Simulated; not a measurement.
# How long does r²SCAN take for BNHSF?

BNHSF (SMILES N=BSF) has 5 atoms, and is taken here as neutral and with spin multiplicity 1. A run at the r²SCAN-D4/def2-SVP level (65 basis functions) finished in 1.2 s, on 1 thread of an Arm Neoverse V2. Every run below took under ten seconds.

Neighbour distances: S–F 1.67 Å, B–S 1.76 Å, B–N 1.24 Å, N–H 0.99 Å. Single points, run with an electronic-structure code. Hardware for each run: 1 thread of an Arm Neoverse V2.

| Method | Basis | Energy (hartree) | Wall time | Notes |
| --- | --- | --- | --- | --- |
| r²SCAN-D4 | def2-SVP (65 functions) | −577.83877 | 1.2 s | no search from other starts |
| HF | STO-3G (25 functions) | −569.88469 | 0.10 s |  |

No ratio is drawn from the two times, since the runs differ in settings.

The r²SCAN-D4/def2-SVP run was launched with `dft run input.yaml --threads 1 --pin off --max-ram 2610MiB --events-out events.jsonl --progress --plain --runs-dir runs`.

Times are wall-clock times, each measured once on a host shared with other jobs, which makes it rough. The program was a development build of December 2026, and later builds may differ in speed. Unless noted, its times include a search for a lower state from other starts. Results belong to these settings; their convergence is not shown here.
